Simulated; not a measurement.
The cost of calculations on C2H11BGeSi

C2H11BGeSi (SMILES B[CH]([GeH3])[SiH2]C) has 16 atoms, and is taken here as neutral and with spin multiplicity 1. A run at the CCSD(T)/def2-SVP level (147 basis functions) needed 68 s, on 2 threads of an Intel Xeon at 2.5 GHz (Skylake/Cascade Lake). Every run below took under five minutes.

Neighbour distances include: Ge–C 1.97 Å, Si–C 1.88 to 1.90 Å, B–C 1.54 Å, Ge–H 1.54 Å. Single points, computed with an electronic-structure code. Each one ran with 2 threads of an Intel Xeon at 2.5 GHz (Skylake/Cascade Lake).

Method   Basis                       Energy (hartree)  Correlation energy (hartree)  Wall time  Notes
MP2      def2-TZVPP (337 functions)  −2472.02103       −0.85302                      41 s       17 frozen orbitals
CCSD(T)  def2-SVP (147 functions)    −2471.49380       −0.80746                      68 s       17 frozen orbitals

No cost ratio is given, since the runs differ in settings.

Another geometry was used too. Neighbour distances include: Ge–C 1.97 Å, Si–C 1.90 to 1.92 Å, B–C 1.54 Å, Ge–H 1.50 to 1.51 Å. Single point, computed with an electronic-structure code. Settings: def2-SVP (147 functions); no search from other starts. r²SCAN-D4 took 6.3 s on 2 threads of an Intel Xeon at 2.5 GHz (Skylake/Cascade Lake). Result: energy −2473.62512 hartree, HOMO–LUMO gap 5.44 eV.

The CCSD(T)/def2-SVP run was launched with:
    dft run input.yaml --threads 2 --pin off --max-ram 5220MiB --events-out events.jsonl --progress --plain --runs-dir runs

Each time is the wall time of a single run on a host shared with other jobs, which makes it rough. The times of the program are those of a development build of December 2026. Unless noted, its times include a search for a lower state from other starts. Results belong to these settings; their convergence is not shown here.
